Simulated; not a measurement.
# How long does r²SCAN take for In2GaAs3?

The system is a crystal of composition In2GaAs3. A run at the r²SCAN level (12 atoms, 12×12×2 k mesh) finished in 5.2 min, on 4 threads of an Arm Neoverse V2.

Cell: 12 atoms, space group P6_3mc, edges of 4.261, 4.261 and 21.093 Å, angles of 90°, 90° and 120°, 27.64 Å³ per atom. Single points with forces and stress, computed with an electronic-structure code. Settings: no spin polarisation. Each run used 4 threads of an Arm Neoverse V2.
- PBE (plane waves to 420 eV with PAW; 6×6×1 mesh): 6.0 s; no gap, pressure 0.1 GPa, largest force 0.034 eV/Å
- r²SCAN (plane waves to 500 eV with PAW; 12×12×2 mesh; also bands on a path, DOS, populations and fields on a grid): 5.2 min; no gap, pressure −2.1 GPa, largest force 0.069 eV/Å

No ratio is drawn from the two times, since the runs differ in settings.

The r²SCAN run was launched with `dft run input.yaml --threads 4 --pin off --max-ram 8192MiB --backend cpu --events-out ev --progress --plain --runs-dir out`.

Each time is the wall time of a single run on a shared host, where other jobs can slow it. The program was a development build of December 2026, and later builds may differ in speed. The results hold for the settings shown, and need not be converged.
